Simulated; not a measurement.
Timings for Li5Sn2: PBE and r²SCAN

The system is a crystal of composition Li5Sn2. A run at the r²SCAN level (7 atoms, 8×8×8 k mesh) needed 43 s, on 1 thread of an Arm Neoverse V2. Every run below took under five minutes.

Cell: 7 atoms, space group I4mm, edges of 5.757 Å, angles of 107.9°, 107.9° and 112.6°, 20.94 Å³ per atom. Single points with forces and stress, run with an electronic-structure code. Settings: an 8×8×8 k mesh; no spin polarisation. Each run used 1 thread of an Arm Neoverse V2.

Method  Basis        Gap (eV)  Pressure (GPa)  Largest force (eV/Å)  Wall time  Notes
PBE     PAW, 420 eV  none      0.0             0.000                 2.9 min    also bands on a path, DOS, Bader charges, populations and fields on a grid
r²SCAN  PAW, 500 eV  none      −0.2            0.022                 43 s

No cost ratio is given, since the runs differ in settings.

The r²SCAN run was launched with:
    dft run input.yaml --threads 1 --pin off --max-ram 2560MiB --backend cpu --events-out ev --progress --plain --runs-dir out

Times are wall-clock times, each measured once on a shared host, where other jobs can slow it. The times of the program are those of a development build of December 2026. The results hold for the settings shown, and need not be converged.
